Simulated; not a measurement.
# Timings for LaGa3P4: PBE and r²SCAN

The system is a crystal of composition LaGa3P4. A run at the r²SCAN level (8 atoms, 6×6×6 k mesh) needed 11 s, on 2 threads of an Arm Neoverse V2. Every run below took under a minute.

Cell: 8 atoms, space group Pm-3m, edges of 5.470 Å, angles of 90°, 20.46 Å³ per atom. Single points with forces, stress and bands on a path, run with an electronic-structure code. Settings: a 6×6×6 k mesh; no spin polarisation. Each one ran with 2 threads of an Arm Neoverse V2.

| Method | Basis | Gap (eV) | Pressure (GPa) | Wall time |
| --- | --- | --- | --- | --- |
| PBE | PAW, 420 eV | none | 1.4 | 5.4 s |
| r²SCAN | PAW, 500 eV | none | 0.2 | 11 s |

No ratio is drawn from the two times, since the runs differ in settings.

The r²SCAN run was launched with `dft run input.yaml --threads 2 --pin off --max-ram 3686MiB --backend cpu --events-out ev --progress --plain --runs-dir out`.

Each time is the wall time of a single run on a host shared with other jobs, which makes it rough. The times of the program are those of a development build of December 2026. Results belong to these settings; their convergence is not shown here.
